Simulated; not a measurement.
# Timings for AlSiNH3Br: HF and r²SCAN

AlSiNH3Br (SMILES Br[Si]1=[NH+][AlH2-]1) has 7 atoms, and is taken here as neutral and with spin multiplicity 1. A run at the r²SCAN-D4/def2-SVP level (97 basis functions) needed 7.8 s, on 1 thread of an AMD EPYC (Zen 3).

Neighbour distances include: Si–Br 2.27 Å, Al–Si 2.50 Å, Si–N 1.71 Å, Al–N 1.84 Å. Single points, computed with an electronic-structure code. Each one ran with 1 thread of an AMD EPYC (Zen 3).

| Method | Basis | Energy (hartree) | HOMO–LUMO gap (eV) | Wall time | Notes |
| --- | --- | --- | --- | --- | --- |
| r²SCAN-D4 | def2-SVP (97 functions) | −3162.06787 | 4.05 | 7.8 s | no search from other starts |
| HF | STO-3G (44 functions) | −3124.81031 | – | 1.5 s |  |

No ratio is drawn from the two times, since the runs differ in settings.

The r²SCAN-D4/def2-SVP run was launched with `dft run input.yaml --threads 1 --pin off --max-ram 2610MiB --events-out events.jsonl --progress --plain --runs-dir runs`.

Times are wall-clock times, each measured once on a host shared with other jobs, which makes it rough. The program was a development build of December 2026, and later builds may differ in speed. Unless noted, its times include a search for a lower state from other starts. The results hold for the settings shown, and need not be converged.
